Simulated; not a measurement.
# What LDA and CCSD(T) cost for CH5BInN

CH5BInN (SMILES [InH2][B]1CN1) has 9 atoms, and is taken here as neutral and with spin multiplicity 1. A run at the CCSD(T)/def2-TZVPP level (213 basis functions) took 2.1 min, on 2 threads of an Arm Neoverse V2.

Neighbour distances include: In–B 2.21 Å, C–N 1.45 Å, B–N 1.35 Å, B–C 1.59 Å. Single points, run with an electronic-structure code. Settings: core potential. Hardware for each run: 2 threads of an Arm Neoverse V2.

| Method | Basis | Energy (hartree) | Correlation energy (hartree) | HOMO–LUMO gap (eV) | Dipole (D) | Wall time | Notes |
| --- | --- | --- | --- | --- | --- | --- | --- |
| LDA | def2-TZVPP (213 functions) | −309.40622 | – | 3.48 | – | 1.4 s |  |
| revPBE-D4 | def2-TZVPP (213 functions) | −310.87186 | – | 3.62 | – | 2.4 s |  |
| B97M-V | def2-TZVPP (213 functions) | −310.84565 | – | 3.82 | – | 12 s |  |
| r²SCAN-D4 | def2-TZVPP (213 functions) | −310.83464 | – | 4.04 | 1.81 | 5.5 s | also forces |
| BHLYP-D4 | def2-TZVPP (213 functions) | −310.69110 | – | 7.00 | – | 3.5 s |  |
| HSE06-D4 | def2-TZVPP (213 functions) | −310.68430 | – | 4.63 | – | 3.5 s |  |
| PBE0-D4 | def2-TZVPP (213 functions) | −310.69340 | – | 5.38 | – | 3.1 s |  |
| PBE-QIDH | def2-TZVPP (213 functions) | −310.46156 | – | – | – | 6.5 s | 7 frozen orbitals |
| MP2 | def2-QZVPP (403 functions) | −310.09311 | −0.98204 | – | – | 19 s | 7 frozen orbitals |
| RPA@PBE | def2-TZVPP (213 functions) | −310.25915 | −1.20407 | – | – | 6.5 s | 7 frozen orbitals |
| CCSD(T) | def2-TZVPP (213 functions) | −309.92207 | −0.81788 | – | – | 2.1 min | 7 frozen orbitals |

On like hardware and at like settings, PBE-QIDH/def2-TZVPP took about 4.8 times as long as LDA/def2-TZVPP, RPA@PBE/def2-TZVPP about 4.8 times and CCSD(T)/def2-TZVPP about 94 times. No ratio to LDA/def2-TZVPP is drawn for r²SCAN-D4/def2-TZVPP or MP2/def2-QZVPP, since the runs differ in settings.

The CCSD(T)/def2-TZVPP run was launched with `dft run in.yaml --threads 2 --pin off --events-out ev --progress --plain --max-ram 4352MiB`.

Times are wall-clock times, each measured once on a shared host, where other jobs can slow it. The times of the program are those of a development build of December 2026. Unless noted, its times include a search for a lower state from other starts. The results hold for the settings shown, and need not be converged.
